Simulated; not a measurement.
# CNNaSe: results and run times by method

CNNaSe (SMILES [Na][N]=C=[Se]) has 4 atoms, and is taken here as neutral and with spin multiplicity 1. A run at the CCSD(T)/def2-TZVPP level (142 basis functions) finished in 37 s, on 1 thread of an AMD EPYC (Zen 3). Every run below took under a minute.

Neighbour distances: C–Se 1.78 Å, Na–N 2.11 Å, C–N 1.20 Å. Single points, computed with an electronic-structure code. Hardware for each run: 1 thread of an AMD EPYC (Zen 3).
- PBE0 (def2-TZVPD, 166 functions; also forces): 21 s; energy −2656.28313 hartree, HOMO–LUMO gap 3.13 eV, dipole 12.89 D
- CCSD(T) (def2-TZVPP, 142 functions; 12 frozen orbitals): 37 s; energy −2654.90711 hartree, correlation energy −0.81549 hartree

No cost ratio is given, since the runs differ in settings.

Another geometry was used too. Neighbour distances: C–Se 1.71 Å, Na–N 2.00 Å, C–N 1.17 Å. Single point, run with an electronic-structure code. Settings: def2-SVP (75 functions); no search from other starts. r²SCAN-D4 took 4.8 s on 1 thread of an AMD EPYC (Zen 3). Result: energy −2656.23200 hartree.

The CCSD(T)/def2-TZVPP run was launched with `dft run input.yaml --threads 1 --pin off --max-ram 2610MiB --events-out events.jsonl --progress --plain --runs-dir runs`.

Times are wall-clock times, each measured once on a host shared with other jobs, which makes it rough. The times of the program are those of a development build of December 2026. Unless noted, its times include a search for a lower state from other starts. The results hold for the settings shown, and need not be converged.
